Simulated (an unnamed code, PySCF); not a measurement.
# C2H6O2Si: results and run times by method

C2H6O2Si (SMILES C=C[SiH](O)O) has 11 atoms, and is taken here as neutral and with spin multiplicity 1. A run at the CCSD(T)/def2-TZVPP level (250 basis functions) finished in 2.3 min in the unnamed code, on 4 threads of an Arm Neoverse V2.

Neighbour distances include: Si–O 1.64 Å, Si–C 1.85 Å, C–C 1.33 Å, Si–H 1.48 Å. Single points, computed with the unnamed code. Each run used 4 threads of an Arm Neoverse V2.

| Method | Basis | Energy (hartree) | Correlation energy (hartree) | HOMO–LUMO gap (eV) | Dipole (D) | Wall time | Notes |
| --- | --- | --- | --- | --- | --- | --- | --- |
| LDA | def2-TZVPP (250 functions) | −516.97131 | – | 5.28 | – | 1.1 s |  |
| revPBE-D4 | def2-TZVPP (250 functions) | −519.84089 | – | 5.34 | – | 1.7 s |  |
| B97M-V | def2-TZVPP (250 functions) | −519.83920 | – | 5.79 | – | 7.5 s |  |
| r²SCAN-D4 | def2-TZVPP (250 functions) | −519.81090 | – | 5.78 | 0.99 | 4.3 s | also forces |
| HSE06-D4 | def2-TZVPP (250 functions) | −519.56224 | – | 6.68 | – | 2.7 s |  |
| PBE0-D4 | def2-TZVPP (250 functions) | −519.58072 | – | 7.47 | – | 2.5 s |  |
| r²SCAN0-D4 | def2-TZVPP (250 functions) | −519.77731 | – | 7.76 | – | 4.0 s |  |
| B2PLYP | def2-TZVPP (250 functions) | −519.67163 | – | – | – | 4.4 s | 9 frozen orbitals |
| MP2 | def2-QZVPP (478 functions) | −519.10732 | −0.99326 | – | – | 20 s | 9 frozen orbitals |
| RPA@PBE | def2-TZVPP (250 functions) | −519.51723 | −1.48125 | – | – | 4.8 s | 9 frozen orbitals |
| CCSD(T) | def2-TZVPP (250 functions) | −519.08670 | −0.99300 | – | – | 2.3 min | 9 frozen orbitals |

With matching settings and hardware, B2PLYP/def2-TZVPP took about 4.0 times as long as LDA/def2-TZVPP, RPA@PBE/def2-TZVPP about 4.3 times and CCSD(T)/def2-TZVPP about 130 times. No ratio to LDA/def2-TZVPP is drawn for r²SCAN-D4/def2-TZVPP or MP2/def2-QZVPP, since the runs differ in settings.

Another geometry was used too. Neighbour distances include: Si–O 1.66 to 1.67 Å, Si–C 1.85 Å, C–C 1.34 Å, Si–H 1.50 Å. NMR calculations, run with PySCF 2.14.0 (with in-house routines). Settings: pcSseg-2 (271 functions); density fitting. Each run used 1 thread of an Arm Neoverse V1.

| Method | Mean C shielding (ppm) | Mean H shielding (ppm) | HOMO–LUMO gap (eV) |
| --- | --- | --- | --- |
| PBE | 32.9 | 26.54 | 5.25 |
| B3LYP | 32.0 | 26.85 | 6.96 |

The CCSD(T)/def2-TZVPP run was launched with `dft run in.yaml --threads 4 --pin off --events-out ev --progress --plain --max-ram 10444MiB`.

Each time is the wall time of a single run on a host shared with other jobs, which makes it rough. The times of the unnamed code are those of a development build of December 2026. Unless noted, its times include a search for a lower state from other starts. Results belong to these settings; their convergence is not shown here.
